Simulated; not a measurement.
# The cost of calculations on Si2HCl

Si2HCl has 4 atoms, and is taken here with a charge of +1 and with spin multiplicity 2. A run at the CCSDT(Q)/cc-pVDZ level (59 basis functions) needed 95 s, on 1 thread of an Intel Xeon Platinum 8375C (Ice Lake). Every run below took under five minutes.

Neighbour distances: Si–Cl 2.04 Å, Si–Si 2.10 Å, Si–H 1.68 Å. Single points, computed with an electronic-structure code. Settings: cc-pVDZ (59 functions). Each run used 1 thread of an Intel Xeon Platinum 8375C (Ice Lake).

| Method | Energy (hartree) | Correlation energy (hartree) | Wall time | Notes |
| --- | --- | --- | --- | --- |
| PBE | −1038.96416 | – | 3.0 s | unrestricted |
| r²SCAN | −1039.35644 | – | 6.0 s | unrestricted; also forces |
| HF | −1037.61989 | – | 2.4 s | unrestricted |
| B3LYP | −1039.49025 | – | 2.5 s | unrestricted |
| HSE06 | −1039.02750 | – | 2.9 s | unrestricted |
| r²SCANh | −1039.35022 | – | 4.0 s | unrestricted |
| B2PLYP | −1039.04311 | – | 3.0 s | 15 frozen orbitals; unrestricted |
| RPA@PBE | −1038.10153 | −0.51219 | 3.5 s | 15 frozen orbitals; unrestricted |
| SC-NEVPT2(9,9) | −1037.91333 | – | 26 s | frozen core; restricted open-shell |
| CCSD(T) | −1037.95684 | −0.33695 | 22 s | 15 frozen orbitals; unrestricted; also forces |
| CCSDT(Q) | −1037.95977 | −0.33987 | 95 s | 15 frozen orbitals; unrestricted |

No ratio to PBE is drawn for the higher levels, because of different settings or searches for a lower state. CCSDT(Q) lies 2.93 millihartree below CCSD(T).

The CCSDT(Q) run was launched with `dft run in.yaml --threads 1 --pin off --events-out ev --progress --plain --max-ram 2393MiB`.

Each time is the wall time of a single run on a host shared with other jobs, which makes it rough. The program was a development build of December 2026, and later builds may differ in speed. Unless noted, its times include a search for a lower state from other starts. Results belong to these settings; their convergence is not shown here.
